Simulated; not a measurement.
# SiH5SO: results and run times by method

SiH5SO (SMILES [OH2+]S[SiH3]) has 8 atoms, and is taken here with a charge of +1 and with spin multiplicity 1. A run at the CCSD(T)/def2-TZVPP level (185 basis functions) finished in 34 s, on 2 threads of an Intel Xeon Platinum 8375C (Ice Lake). Every run below took under a minute.

Neighbour distances: Si–S 2.19 Å, S–O 1.79 Å, Si–H 1.48 Å, O–H 0.97 Å. Single points, run with an electronic-structure code. Settings: def2-TZVPP (185 functions). Hardware for each run: 2 threads of an Intel Xeon Platinum 8375C (Ice Lake).
- PBE-D4: 2.3 s; energy −765.24371 hartree
- r²SCAN-D4: 3.3 s; energy −765.54987 hartree
- B3LYP-D4: 3.4 s; energy −765.69619 hartree
- PBE0-D4: 3.0 s; energy −765.30400 hartree, HOMO–LUMO gap 5.09 eV
- ωB97M-V: 8.5 s; energy −765.56863 hartree
- CCSD(T) (11 frozen orbitals): 34 s; energy −764.59528 hartree, correlation energy −0.60174 hartree

At the same numerical settings on the same kind of machine, r²SCAN-D4 took about 1.4 times as long as PBE-D4, ωB97M-V about 3.7 times and CCSD(T) about 15 times.

The CCSD(T) run was launched with `dft run in.yaml --threads 2 --pin off --events-out ev --progress --plain --max-ram 4352MiB`.

Times are wall-clock times, each measured once on a host shared with other jobs, which makes it rough. The program was a development build of December 2026, and later builds may differ in speed. Unless noted, its times include a search for a lower state from other starts. The results hold for the settings shown, and need not be converged.
